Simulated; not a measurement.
# How long does CCSD(T) take for C2FO?

C2FO (SMILES [O-]C#CF) has 4 atoms, and is taken here with a charge of −1 and with spin multiplicity 1. A run at the CCSD(T)/def2-TZVPPD level (154 basis functions) finished in 44 s, on 1 thread of an Intel Xeon at 2.5 GHz (Skylake/Cascade Lake). Every run below took under a minute.

Neighbour distances: C–F 1.40 Å, C–O 1.22 Å, C–C 1.29 Å. Single points, computed with an electronic-structure code. Each run used 1 thread of an Intel Xeon at 2.5 GHz (Skylake/Cascade Lake).

| Method | Basis | Energy (hartree) | Correlation energy (hartree) | HOMO–LUMO gap (eV) | Wall time | Notes |
| --- | --- | --- | --- | --- | --- | --- |
| PBE0 | def2-TZVPD (154 functions) | −251.05551 | – | 4.12 | 6.3 s | also forces |
| CCSD(T) | def2-TZVPPD (154 functions) | −250.88021 | −0.83724 | – | 44 s | 4 frozen orbitals |

No ratio is drawn from the two times, since the runs differ in settings. The highest filled level lies above zero in at least one run, where the extra charge is then held only by the finite basis.

Another geometry was used too. Neighbour distances: C–F 1.39 Å, C–O 1.23 Å, C–C 1.24 Å. Single point, run with an electronic-structure code. Settings: def2-SVPD (86 functions); no search from other starts. r²SCAN-D4 took 2.1 s on 1 thread of an Intel Xeon at 2.5 GHz (Skylake/Cascade Lake). Result: energy −250.91085 hartree.

The CCSD(T)/def2-TZVPPD run was launched with `dft run input.yaml --threads 1 --pin off --max-ram 2610MiB --events-out events.jsonl --progress --plain --runs-dir runs`.

Times are wall-clock times, each measured once on a host shared with other jobs, which makes it rough. The times of the program are those of a development build of December 2026. Unless noted, its times include a search for a lower state from other starts. The results hold for the settings shown, and need not be converged.
